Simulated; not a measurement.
The cost of calculations on BeH2Se

BeH2Se has 4 atoms, and is taken here with a charge of +1 and with spin multiplicity 4, which need not be its ground state. A run at the CCSD(T)/def2-QZVPP level (185 basis functions) needed 18 min, on 1 thread of an Arm Neoverse V1.

Neighbour distances: Be–Se 2.17 Å, Se–H 1.47 Å, Be–H 1.46 Å. Single points, computed with an electronic-structure code. Settings: def2-QZVPP (185 functions). Each run used 1 thread of an Arm Neoverse V1.

Method   Energy (hartree)  Correlation energy (hartree)  Wall time  Notes
BLYP     −2417.11120       –                             8.0 s      unrestricted
PBE      −2416.68468       –                             7.0 s      unrestricted
B97M-V   −2416.65445       –                             30 s       unrestricted
r²SCAN   −2417.05900       –                             15 s       unrestricted
HF       −2415.27576       –                             8.0 s      unrestricted
B3LYP    −2417.12085       –                             10 s       unrestricted
PBE0     −2416.76513       –                             10 s       unrestricted
ωB97M-V  −2416.91297       –                             31 s       unrestricted
B2PLYP   −2416.63825       –                             16 s       15 frozen orbitals; unrestricted
CCSD(T)  −2415.47451       −0.20847                      18 min     15 frozen orbitals; restricted open-shell

No ratio to PBE is drawn for the higher levels, because of different settings or searches for a lower state.

The CCSD(T) run was launched with:
    dft run in.yaml --threads 1 --pin off --events-out ev --progress --plain --max-ram 2393MiB

Times are wall-clock times, each measured once on a shared host, where other jobs can slow it. The program was a development build of December 2026, and later builds may differ in speed. Unless noted, its times include a search for a lower state from other starts. The results hold for the settings shown, and need not be converged.
